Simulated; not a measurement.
How long does MP2 take for C3H4Ga?

C3H4Ga has 8 atoms, and is taken here as neutral and with spin multiplicity 2. A run at the MP2/def2-SVP level (94 basis functions) needed 9.3 s, on 1 thread of an Arm Neoverse V1. Every run below took under ten seconds.

Neighbour distances: Ga–C 1.91 to 1.93 Å, C–C 1.23 Å, Ga–H 1.55 Å, C–H 1.08 to 1.10 Å. Single points, run with an electronic-structure code. Settings: def2-SVP (94 functions); unrestricted. Each one ran with 1 thread of an Arm Neoverse V1.

Method  Energy (hartree)  Correlation energy (hartree)  Wall time  Notes
PBE     −2040.65224       –                             3.6 s
HF      −2038.73940       –                             8.7 s
B3LYP   −2041.16149       –                             5.7 s
MP2     −2039.31302       −0.57363                      9.3 s      12 frozen orbitals

No ratio to PBE is drawn for B3LYP or MP2, because of searches for a lower state.

The MP2 run was launched with:
    dft run job.yaml --threads 1 --pin off --max-ram 3480MiB --events-out events.jsonl --progress --plain --runs-dir runs

Times are wall-clock times, each measured once on a shared host, where other jobs can slow it. The times of the program are those of a development build of December 2026. Unless noted, its times include a search for a lower state from other starts. Results belong to these settings; their convergence is not shown here.
